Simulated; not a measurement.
# CH2BGaN at 2 levels of theory: results, times and hardware

CH2BGaN (SMILES [Ga][N]1[B]C1) has 6 atoms, and is taken here as neutral and with spin multiplicity 2. A run at the r²SCAN-D4/def2-SVP level (84 basis functions) finished in 2.4 s, on 2 threads of an Intel Xeon at 2.7 GHz. Every run below took under ten seconds.

Neighbour distances include: Ga–N 1.92 Å, C–N 1.53 Å, B–N 1.36 Å, B–C 1.54 Å. Single points, computed with an electronic-structure code. Settings: unrestricted. Each one ran with 2 threads of an Intel Xeon at 2.7 GHz.
- r²SCAN-D4 (def2-SVP, 84 functions; no search from other starts): 2.4 s; energy −2043.26866 hartree
- HF (STO-3G, 35 functions): 5.4 s; energy −2017.56263 hartree

No cost ratio is given, since the runs differ in settings. ⟨S²⟩ of the unrestricted determinant reaches 1.73, against 0.75 for a pure spin state.

The r²SCAN-D4/def2-SVP run was launched with `dft run input.yaml --threads 2 --pin off --max-ram 4350MiB --events-out events.jsonl --progress --plain --runs-dir runs`.

Times are wall-clock times, each measured once on a host shared with other jobs, which makes it rough. The times of the program are those of a development build of December 2026. Unless noted, its times include a search for a lower state from other starts. Results belong to these settings; their convergence is not shown here.
